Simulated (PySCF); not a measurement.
# The cost of calculations on C5H5NSSi

C5H5NSSi (SMILES C#Cc1cc([SiH3])sn1) has 13 atoms, and is taken here as neutral and with spin multiplicity 1. A run at the PBE0/def2-SVP level (145 basis functions) finished in 8.0 s in PySCF, on 1 thread of an Arm Neoverse V1. Every run below took under a minute.

Neighbour distances include: N–S 1.62 Å, C–S 1.73 Å, Si–C 1.88 Å, C–N 1.32 Å. Single point, computed with PySCF 2.14.0 (with in-house routines). Settings: def2-SVP (145 functions); density fitting; continuum solvent, acetone. PBE0 took 8.0 s on 1 thread of an Arm Neoverse V1. Result: energy −934.93549 hartree, HOMO–LUMO gap 5.70 eV, dipole 3.24 D.

The geometry is the same as above. NMR calculation with field gradients and fields on a grid, computed with PySCF 2.14.0 (with in-house routines). Settings: pcSseg-1 (175 functions); density fitting; continuum solvent, acetone. KT2 took 27 s on 1 thread of an Arm Neoverse V1. Result: mean C shielding 68.9 ppm, mean H shielding 26.50 ppm, HOMO–LUMO gap 3.87 eV.

Times are wall-clock times, each measured once on a host shared with other jobs, which makes it rough. The results hold for the settings shown, and need not be converged.
